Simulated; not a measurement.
# How long does r²SCAN take for LiSiNHTe?

LiSiNHTe (SMILES [Li-]1[N]=[Si][TeH+]1) has 5 atoms, and is taken here as neutral and with spin multiplicity 2. A run at the r²SCAN-D4/def2-SVP level (72 basis functions) finished in 6.0 s, on 1 thread of an Arm Neoverse V1. Every run below took under ten seconds.

Neighbour distances include: Si–Te 2.70 Å, Li–Te 2.85 Å, Si–N 1.61 Å, Li–N 1.75 Å. Single points, run with an electronic-structure code. Settings: unrestricted. Each run used 1 thread of an Arm Neoverse V1.

| Method | Basis | Energy (hartree) | Wall time | Notes |
| --- | --- | --- | --- | --- |
| r²SCAN-D4 | def2-SVP (72 functions) | −620.28142 | 6.0 s | no search from other starts; core potential |
| HF | STO-3G (47 functions) | −6894.42993 | 1.9 s |  |

No cost ratio is given, since the runs differ in settings. ⟨S²⟩ of the unrestricted determinant reaches 0.93, against 0.75 for a pure spin state.

The r²SCAN-D4/def2-SVP run was launched with `dft run input.yaml --threads 1 --pin off --max-ram 2610MiB --events-out events.jsonl --progress --plain --runs-dir runs`.

Each time is the wall time of a single run on a host shared with other jobs, which makes it rough. The program was a development build of December 2026, and later builds may differ in speed. Unless noted, its times include a search for a lower state from other starts. The results hold for the settings shown, and need not be converged.
